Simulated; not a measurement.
# C3H5NO2S: results and run times by method

C3H5NO2S (SMILES NC(=O)C(S)C=O) has 12 atoms, and is taken here as neutral and with spin multiplicity 1. A run at the CCSD(T)/def2-SVP level (127 basis functions) finished in 31 s, on 2 threads of an Arm Neoverse V1. Every run below took under a minute.

Neighbour distances include: C–S 1.81 Å, C–O 1.20 to 1.21 Å, C–N 1.34 Å, C–C 1.52 to 1.54 Å. Single points, computed with an electronic-structure code. Each run used 2 threads of an Arm Neoverse V1.

| Method | Basis | Energy (hartree) | Correlation energy (hartree) | Wall time | Notes |
| --- | --- | --- | --- | --- | --- |
| MP2 | def2-TZVPP (298 functions) | −719.69134 | −1.32418 | 13 s | 11 frozen orbitals |
| CCSD(T) | def2-SVP (127 functions) | −718.98748 | −1.13647 | 31 s | 11 frozen orbitals |

No ratio is drawn from the two times, since the runs differ in settings.

Another geometry was used too. Neighbour distances include: C–S 1.82 Å, C–O 1.20 to 1.21 Å, C–N 1.34 Å, C–C 1.50 to 1.55 Å. Single point, run with an electronic-structure code. Settings: def2-SVP (127 functions); no search from other starts. r²SCAN-D4 took 2.9 s on 2 threads of an Arm Neoverse V1. Result: energy −720.16452 hartree.

The CCSD(T)/def2-SVP run was launched with `dft run input.yaml --threads 2 --pin off --max-ram 4350MiB --events-out events.jsonl --progress --plain --runs-dir runs`.

Times are wall-clock times, each measured once on a shared host, where other jobs can slow it. The times of the program are those of a development build of December 2026. Unless noted, its times include a search for a lower state from other starts. Results belong to these settings; their convergence is not shown here.
